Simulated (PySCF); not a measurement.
# Timings for LaH2O: BP86 and TPSSh

LaH2O has 4 atoms, and is taken here with a charge of +2 and with spin multiplicity 1. A run at the TPSSh level (55 basis functions) finished in 2.8 s in PySCF, on 2 threads of an Intel Xeon Platinum 8259CL (Cascade Lake), building on an earlier run. Every run below took under ten seconds.

Neighbour distances: La–O 2.54 Å, O–H 0.98 Å. Single points with forces, computed with PySCF 2.14.0. Settings: La lcecp-0-SVP with ECP47, O def2-SVP, H def2-SVP (55 functions); density fitting; one f electron in the core, outside the multiplicity; started from an earlier run. Each run used 2 threads of an Intel Xeon Platinum 8259CL (Cascade Lake).
- BP86: 2.5 s; energy −101.95612 hartree, HOMO–LUMO gap 6.46 eV
- TPSSh: 2.8 s; energy −101.91285 hartree, HOMO–LUMO gap 7.60 eV

No cost ratio is given, because of a start from an earlier run.

The TPSSh run was launched with `OMP_NUM_THREADS=2 python run.py`.

Times are wall-clock times, each measured once on a host shared with other jobs, which makes it rough. The results hold for the settings shown, and need not be converged.
